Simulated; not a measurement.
How long does CCSD(T) take for C5H9FOSi?

C5H9FOSi (SMILES FC1C=C(O[SiH3])CC1) has 17 atoms, and is taken here as neutral and with spin multiplicity 1. A run at the CCSD(T)/def2-SVP level (161 basis functions) needed 65 s, on 4 threads of an Arm Neoverse V1.

Neighbour distances include: Si–O 1.71 Å, C–F 1.41 Å, C–O 1.35 Å, C–C 1.36 to 1.54 Å. Single points, computed with an electronic-structure code. Hardware for each run: 4 threads of an Arm Neoverse V1.

Method   Basis                       Energy (hartree)  Correlation energy (hartree)  Wall time  Notes
MP2      def2-TZVPP (385 functions)  −659.41004        −1.42357                      14 s       12 frozen orbitals
CCSD(T)  def2-SVP (161 functions)    −658.69562        −1.24504                      65 s       12 frozen orbitals

No ratio is drawn from the two times, since the runs differ in settings.

Another geometry was used too. Neighbour distances include: Si–O 1.63 Å, C–F 1.39 Å, C–O 1.33 Å, C–C 1.33 to 1.54 Å. Single point, run with an electronic-structure code. Settings: def2-SVP (161 functions); no search from other starts. r²SCAN-D4 took 2.2 s on 4 threads of an Arm Neoverse V1. Result: energy −659.91624 hartree.

The CCSD(T)/def2-SVP run was launched with:
    dft run input.yaml --threads 4 --pin off --max-ram 7830MiB --events-out events.jsonl --progress --plain --runs-dir runs

Times are wall-clock times, each measured once on a shared host, where other jobs can slow it. The program was a development build of December 2026, and later builds may differ in speed. Unless noted, its times include a search for a lower state from other starts. The results hold for the settings shown, and need not be converged.
